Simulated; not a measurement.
# What PBE and PBE0 cost for CH6BO

CH6BO has 9 atoms, and is taken here with a charge of −1 and with spin multiplicity 3, which need not be its ground state. A run at the PBE0-D4/def2-TZVPD level (168 basis functions) finished in 19 s, on 4 threads of an AMD EPYC 7571. Every run below took under a minute.

Neighbour distances: C–O 1.38 Å, B–O 1.51 Å, C–H 1.11 to 1.12 Å, B–H 1.24 to 1.26 Å. Single points, computed with an electronic-structure code. Settings: def2-TZVPD (168 functions); unrestricted; no search from other starts. Each one ran with 4 threads of an AMD EPYC 7571.
- PBE-D4 (started from an earlier run): 14 s; energy −141.55316 hartree
- r²SCAN-D4 (started from an earlier run): 29 s; energy −141.64361 hartree
- PBE0-D4: 19 s; energy −141.55476 hartree

No ratio to PBE-D4 is drawn for r²SCAN-D4 or PBE0-D4, because of different settings or a start from an earlier run. The highest filled level lies above zero in at least one run, where the extra charge is then held only by the finite basis.

The PBE0-D4 run was launched with `dft run in.yaml --threads 4 --pin off --events-out ev --progress --plain --max-ram 3916MiB`.

Each time is the wall time of a single run on a host shared with other jobs, which makes it rough. The times of the program are those of a development build of December 2026. The results hold for the settings shown, and need not be converged.
